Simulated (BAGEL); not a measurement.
C4H4Al: results and run times by method

C4H4Al (SMILES C#[C][AlH2-][C]#C) has 9 atoms, and is taken here with a charge of −1 and with spin multiplicity 1. A run at the B3LYP/cc-pVDZ level (94 basis functions) took 10 s in BAGEL, on 1 thread of an Arm Neoverse V1. Every run below took under a minute.

Neighbour distances: Al–C 2.01 Å, C–C 1.21 Å, Al–H 1.62 Å, C–H 1.06 Å. Single points, computed with BAGEL 1.2.2. Settings: cc-pVDZ (94 functions); density fitting with qzvpp-jkfit. Each run used 1 thread of an Arm Neoverse V1.

Method  Energy (hartree)  HOMO–LUMO gap (eV)  Wall time
HF      −395.65754        13.66               1.5 s
B3LYP   −397.22163        7.19                10 s
PBE0    −396.87955        7.57                9.9 s

No ratio to HF is drawn for B3LYP or PBE0, because of a very short run.

The B3LYP run was launched with:
    BAGEL_NUM_THREADS=1 BAGEL calc.json > calc.out

Times are wall-clock times, each measured once on a shared host, where other jobs can slow it. Results belong to these settings; their convergence is not shown here.
